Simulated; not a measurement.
# Timings for BSiH4OF: PBE, CCSD(T) and more

BSiH4OF has 8 atoms, and is taken here as neutral and with spin multiplicity 1. A run at the CCSD(T)/def2-TZVPP level (191 basis functions) needed 19 s, on 2 threads of an Intel Xeon 6975P-C (Granite Rapids).

Neighbour distances include: Si–O 1.63 Å, B–Si 1.93 Å, B–F 1.35 Å, Si–H 1.49 to 1.73 Å. Single points, run with an electronic-structure code. Settings: def2-TZVPP (191 functions). Each one ran with 2 threads of an Intel Xeon 6975P-C (Granite Rapids).
- PBE-D4: 1.0 s; energy −491.59380 hartree
- r²SCAN-D4: 1.9 s; energy −491.83722 hartree
- B3LYP-D4: 1.6 s; energy −491.99527 hartree
- PBE0-D4: 1.4 s; energy −491.62539 hartree, HOMO–LUMO gap 6.13 eV
- ωB97M-V: 3.9 s; energy −491.87002 hartree
- CCSD(T) (8 frozen orbitals): 19 s; energy −491.16241 hartree, correlation energy −0.77933 hartree

With matching settings and hardware, r²SCAN-D4 took about 1.9 times as long as PBE-D4, ωB97M-V about 3.9 times and CCSD(T) about 19 times.

The CCSD(T) run was launched with `dft run in.yaml --threads 2 --pin off --events-out ev --progress --plain --max-ram 4352MiB`.

Times are wall-clock times, each measured once on a shared host, where other jobs can slow it. The times of the program are those of a development build of December 2026. Unless noted, its times include a search for a lower state from other starts. The results hold for the settings shown, and need not be converged.
